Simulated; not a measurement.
How long does CCSD(T) take for S2F?

S2F has 3 atoms, and is taken here with a charge of +1 and with spin multiplicity 1. A run at the CCSD(T)/def2-QZVPP level (197 basis functions) finished in 34 s, on 1 thread of an Arm Neoverse V2. Every run below took under five minutes.

Neighbour distances: S–S 1.88 Å, S–F 1.63 Å. Single points, computed with an electronic-structure code.

Method    Basis                       Energy (hartree)  Correlation energy (hartree)  Wall time  Hardware                   Notes
PBE       cc-pVDZ (50 functions)      −895.43531        –                             3.0 s      1 thread, Arm Neoverse V1  unrestricted
B97M-V    cc-pVDZ (50 functions)      −895.61078        –                             7.5 s      1 thread, Arm Neoverse V1  unrestricted
r²SCAN    cc-pVDZ (50 functions)      −895.75724        –                             9.5 s      1 thread, Arm Neoverse V1  unrestricted; also forces
HF        cc-pVDZ (50 functions)      −894.11731        –                             2.8 s      1 thread, Arm Neoverse V1  unrestricted
B3LYP     cc-pVDZ (50 functions)      −895.87874        –                             2.8 s      1 thread, Arm Neoverse V1  unrestricted
ωB97M-V   cc-pVDZ (50 functions)      −895.78411        –                             15 s       1 thread, Arm Neoverse V1  unrestricted; also forces
ωB97X-V   cc-pVDZ (50 functions)      −895.67799        –                             13 s       1 thread, Arm Neoverse V1  unrestricted
B2PLYP    cc-pVDZ (50 functions)      −895.50403        –                             11 s       1 thread, Arm Neoverse V1  11 frozen orbitals; unrestricted
MP2       cc-pVDZ (50 functions)      −894.54267        −0.42536                      3.0 s      1 thread, Arm Neoverse V1  11 frozen orbitals; unrestricted
RPA@PBE   cc-pVDZ (50 functions)      −894.78213        −0.72413                      5.5 s      1 thread, Arm Neoverse V1  11 frozen orbitals; unrestricted
CCSD(T)   cc-pVDZ (50 functions)      −894.60721        −0.50048                      2.8 s      1 thread, Arm Neoverse V1  11 frozen orbitals; also forces
CCSD(T)   def2-QZVPP (197 functions)  −894.91664        −0.69654                      34 s       1 thread, Arm Neoverse V2  11 frozen orbitals
CCSDT(Q)  cc-pVDZ (50 functions)      −894.61142        −0.49410                      93 s       1 thread, Arm Neoverse V1  11 frozen orbitals; unrestricted

No ratio to PBE/cc-pVDZ is drawn for the higher levels, because of different hardware or settings or searches for a lower state. ⟨S²⟩ of the unrestricted determinant reaches 0.54, against 0.00 for a pure spin state. The T1 diagnostic reaches 0.079, so coupled cluster is less dependable here than usual.

The CCSD(T)/def2-QZVPP run was launched with:
    dft run in.yaml --threads 1 --pin off --events-out ev --progress --plain --max-ram 2393MiB

Each time is the wall time of a single run on a shared host, where other jobs can slow it. The program was a development build of December 2026, and later builds may differ in speed. Unless noted, its times include a search for a lower state from other starts. Results belong to these settings; their convergence is not shown here.
